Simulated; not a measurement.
How long does CCSD(T) take for CHCuOS?

CHCuOS has 5 atoms, and is taken here as neutral and with spin multiplicity 1. A run at the CCSD(T)/def2-TZVPP level (182 basis functions) finished in 33 s, on 4 threads of an Arm Neoverse V2, building on an earlier run. Every run below took under a minute.

Neighbour distances: Cu–S 2.13 Å, Cu–C 1.79 Å, C–O 1.14 Å, S–H 1.36 Å. Single points, run with an electronic-structure code. Settings: no search from other starts. Hardware for each run: 4 threads of an Arm Neoverse V2.

Method        Basis                       Energy (hartree)  Correlation energy (hartree)  HOMO–LUMO gap (eV)  Wall time  Notes
LDA           def2-TZVP (150 functions)   −2147.75833       –                             2.06                0.70 s     started from an earlier run
PBE-D4        def2-TZVP (150 functions)   −2152.23831       –                             2.14                0.90 s     started from an earlier run
r²SCAN-D4     def2-TZVP (150 functions)   −2152.67253       –                             2.47                2.6 s      started from an earlier run
HF            6-31G (60 functions)        −2149.39410       –                             9.38                0.25 s
BHLYP-D4      def2-TZVP (150 functions)   −2152.62602       –                             5.75                1.8 s      started from an earlier run
CAM-B3LYP-D4  def2-TZVP (150 functions)   −2152.83152       –                             6.25                1.9 s      started from an earlier run
PBE0-D4       def2-TZVP (150 functions)   −2152.24863       –                             3.93                1.4 s      started from an earlier run
PBE-QIDH      def2-TZVP (150 functions)   −2151.85870       –                             –                   2.6 s      16 frozen orbitals; started from an earlier run
MP2           def2-TZVP (150 functions)   −2150.88271       −1.01525                      –                   1.2 s      16 frozen orbitals; started from an earlier run
RPA@PBE       def2-TZVP (150 functions)   −2151.19833       −1.42464                      –                   2.3 s      16 frozen orbitals; started from an earlier run
CCSD(T)       def2-TZVPP (182 functions)  −2150.95407       −1.08455                      –                   33 s       16 frozen orbitals; started from an earlier run

No ratio to PBE-D4/def2-TZVP is drawn for the higher levels, because of different settings or a start from an earlier run.

The CCSD(T)/def2-TZVPP run was launched with:
    dft run in.yaml --threads 4 --pin off --events-out ev --progress --plain --max-ram 3916MiB

Times are wall-clock times, each measured once on a host shared with other jobs, which makes it rough. The program was a development build of December 2026, and later builds may differ in speed. The results hold for the settings shown, and need not be converged.
